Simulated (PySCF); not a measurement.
# What revPBE and CAM-B3LYP cost for C6H9NdO6

C6H9NdO6 has 22 atoms, and is taken here as neutral and with spin multiplicity 1. A run at the CAM-B3LYP level (246 basis functions) took 46 s in PySCF, on 4 threads of an Arm Neoverse V1, building on an earlier run. Every run below took under a minute.

Neighbour distances include: Nd–O 2.38 to 2.40 Å, Nd–C 2.76 Å, C–O 1.27 Å, C–C 1.50 Å. Single points with forces, computed with PySCF 2.14.0. Settings: Nd lcecp-1-SVP with ECP49, O def2-SVP, C def2-SVP, H def2-SVP (246 functions); density fitting; 3 f electrons in the core, outside the multiplicity; started from an earlier run. Hardware for each run: 4 threads of an Arm Neoverse V1.

| Method | Energy (hartree) | HOMO–LUMO gap (eV) | Dipole (D) | Wall time |
| --- | --- | --- | --- | --- |
| revPBE | −718.99361 | 5.09 | 0.27 | 30 s |
| TPSS | −719.26486 | 5.32 | 0.25 | 52 s |
| CAM-B3LYP | −718.85191 | 10.28 | 0.26 | 46 s |
| ωB97X | −718.99427 | 12.37 | 0.27 | 46 s |

No ratio to revPBE is drawn for TPSS, CAM-B3LYP or ωB97X, because of a start from an earlier run.

The CAM-B3LYP run was launched with `OMP_NUM_THREADS=4 python run.py`.

Times are wall-clock times, each measured once on a host shared with other jobs, which makes it rough. Results belong to these settings; their convergence is not shown here.
